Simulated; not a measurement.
# How long does r²SCAN take for NaTlTe?

The system is a crystal of composition NaTlTe. A relaxation of cell and atoms at the r²SCAN+rVV10 level (6 atoms, 6×6×6 k mesh) needed 92 s, on 2 threads of an AMD EPYC 7R13 (Zen 3). Every run below took under five minutes.

Starting cell: 6 atoms, space group R-3m, edges of 9.612 Å, angles of 29.9°, 32.67 Å³ per atom. Relaxation of cell and atoms, computed with an electronic-structure code. Further output: fields on a grid. Settings: plane waves to 500 eV with PAW; a 6×6×6 k mesh; no spin polarisation. r²SCAN+rVV10 took 92 s on 2 threads of an AMD EPYC 7R13 (Zen 3). Result: relaxed volume 33.17 Å³/atom, gap 1.82 eV.

Starting cell: 6 atoms, space group R-3m, edges of 8.850 Å, angles of 33.1°, 30.63 Å³ per atom. Relaxation of cell and atoms, run with an electronic-structure code. Further output: fields on a grid. Settings: plane waves to 420 eV with PAW; a 6×6×6 k mesh; no spin polarisation. PBEsol took 65 s on 2 threads of an AMD EPYC 7R13 (Zen 3). Result: relaxed volume 32.67 Å³/atom, gap 1.46 eV.

The r²SCAN+rVV10 run was launched with `dft run input.yaml --threads 2 --pin off --max-ram 20275MiB --backend cpu --events-out ev --progress --plain --runs-dir out`.

Times are wall-clock times, each measured once on a shared host, where other jobs can slow it. The program was a development build of December 2026, and later builds may differ in speed. Gaps are read on the k mesh, which can miss the band edges. The results hold for the settings shown, and need not be converged.
